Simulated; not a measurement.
# B12: results and run times by method

B12 has 12 atoms, and is taken here as neutral and with spin multiplicity 1. A run at the PBE0-D4/def2-TZVP level (372 basis functions) finished in 8.0 s, on 4 threads of an Arm Neoverse V2, building on an earlier run.

Neighbour distances: B–B 1.51 to 1.88 Å. Single points, run with an electronic-structure code. Settings: def2-TZVP (372 functions); no search from other starts; started from an earlier run. Hardware for each run: 4 threads of an Arm Neoverse V2.
- PBE-D4 (also forces): 6.5 s; energy −297.48750 hartree, HOMO–LUMO gap 0.40 eV, dipole 1.37 D
- r²SCAN-D4: 10 s; energy −297.74168 hartree, HOMO–LUMO gap 0.50 eV
- PBE0-D4: 8.0 s; energy −297.51268 hartree, HOMO–LUMO gap 1.63 eV

No ratio to PBE-D4 is drawn for r²SCAN-D4 or PBE0-D4, since the runs differ in settings.

The PBE0-D4 run was launched with `dft run in.yaml --threads 4 --pin off --events-out ev --progress --plain --max-ram 6963MiB`.

Each time is the wall time of a single run on a host shared with other jobs, which makes it rough. The program was a development build of December 2026, and later builds may differ in speed. The results hold for the settings shown, and need not be converged.
